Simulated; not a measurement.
# What r²SCAN and CCSD(T) cost for C5H7FSi

C5H7FSi (SMILES C#C[Si]1(F)CCC1) has 14 atoms, and is taken here as neutral and with spin multiplicity 1. A run at the CCSD(T)/def2-SVP level (137 basis functions) needed 22 s, on 4 threads of an Arm Neoverse V1. Every run below took under a minute.

Neighbour distances: Si–F 1.63 Å, Si–C 1.83 to 1.88 Å, C–C 1.22 to 1.57 Å, C–H 1.08 to 1.10 Å. Single points, run with an electronic-structure code. Each run used 4 threads of an Arm Neoverse V1.

| Method | Basis | Energy (hartree) | Correlation energy (hartree) | Wall time | Notes |
| --- | --- | --- | --- | --- | --- |
| MP2 | def2-TZVPP (326 functions) | −583.09477 | −1.17362 | 7.8 s | 11 frozen orbitals |
| CCSD(T) | def2-SVP (137 functions) | −582.49822 | −1.02926 | 22 s | 11 frozen orbitals |

No ratio is drawn from the two times, since the runs differ in settings.

Another geometry was used too. Neighbour distances: Si–F 1.62 Å, Si–C 1.84 to 1.90 Å, C–C 1.20 to 1.55 Å, C–H 1.05 to 1.09 Å. Single point, run with an electronic-structure code. Settings: def2-SVP (137 functions); no search from other starts. r²SCAN-D4 took 1.8 s on 4 threads of an Arm Neoverse V1. Result: energy −583.56636 hartree.

The CCSD(T)/def2-SVP run was launched with `dft run input.yaml --threads 4 --pin off --max-ram 7830MiB --events-out events.jsonl --progress --plain --runs-dir runs`.

Each time is the wall time of a single run on a host shared with other jobs, which makes it rough. The program was a development build of December 2026, and later builds may differ in speed. Unless noted, its times include a search for a lower state from other starts. The results hold for the settings shown, and need not be converged.
